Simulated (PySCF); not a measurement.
# C27H15P at 2 levels of theory: results, times and hardware

C27H15P (SMILES c1ccc2c(c1)cc1cccc3c4pc5cccc6cccc(c4cc2c13)c65) has 43 atoms, and is taken here as neutral and with spin multiplicity 1. An NMR calculation at the mPW1PW91/pcSseg-1 level (558 basis functions) took 91 s in PySCF, on 2 threads of an AMD EPYC 7R43 (Zen 3). Every run below took under five minutes.

Neighbour distances: C–P 1.73 to 1.78 Å, C–C 1.36 to 1.47 Å, C–H 1.07 to 1.08 Å. NMR calculations, computed with PySCF 2.14.0 (with in-house routines). Settings: pcSseg-1 (558 functions); density fitting. Each one ran with 2 threads of an AMD EPYC 7R43 (Zen 3).
- KT2: 51 s; mean C shielding 60.1 ppm, mean H shielding 23.79 ppm, HOMO–LUMO gap 0.73 eV
- mPW1PW91: 91 s; mean C shielding 50.0 ppm, mean H shielding 23.48 ppm, HOMO–LUMO gap 1.74 eV

No cost ratio is given, since the runs differ in settings.

Each time is the wall time of a single run on a shared host, where other jobs can slow it. The results hold for the settings shown, and need not be converged.
